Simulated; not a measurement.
TiSi2As4 at 2 levels of theory: results, times and hardware

The system is a slab of composition TiSi2As4. A run at the r²SCAN level (7 atoms, 12×12×1 k mesh) took 18 s, on 4 threads of an Arm Neoverse V2. Every run below took under five minutes.

Cell: 7 atoms, edges of 3.688, 3.688 and 42.677 Å, angles of 90°, 90° and 120°. Single points with forces, stress and bands on a path, run with an electronic-structure code. Settings: a 12×12×1 k mesh; no spin polarisation. Each one ran with 4 threads of an Arm Neoverse V2.

Method  Basis        Gap (eV)  Largest force (eV/Å)  Wall time
PBE     PAW, 420 eV  none      0.309                 11 s
r²SCAN  PAW, 500 eV  none      0.002                 18 s

No cost ratio is given, since the runs differ in settings.

Another structure of this composition, at the start: 7 atoms, edges of 3.700, 3.700 and 42.677 Å, angles of 90°, 90° and 120°. Relaxation of the atoms and part of the cell, computed with an electronic-structure code. Settings: plane waves to 500 eV with PAW; a 12×12×1 k mesh; no spin polarisation. r²SCAN took 62 s on 4 threads of an Arm Neoverse V2. Result: no gap.

The r²SCAN (single point) run was launched with:
    dft run input.yaml --threads 4 --pin off --max-ram 5529MiB --backend cpu --events-out ev --progress --plain --runs-dir out

Each time is the wall time of a single run on a shared host, where other jobs can slow it. The program was a development build of December 2026, and later builds may differ in speed. Results belong to these settings; their convergence is not shown here.
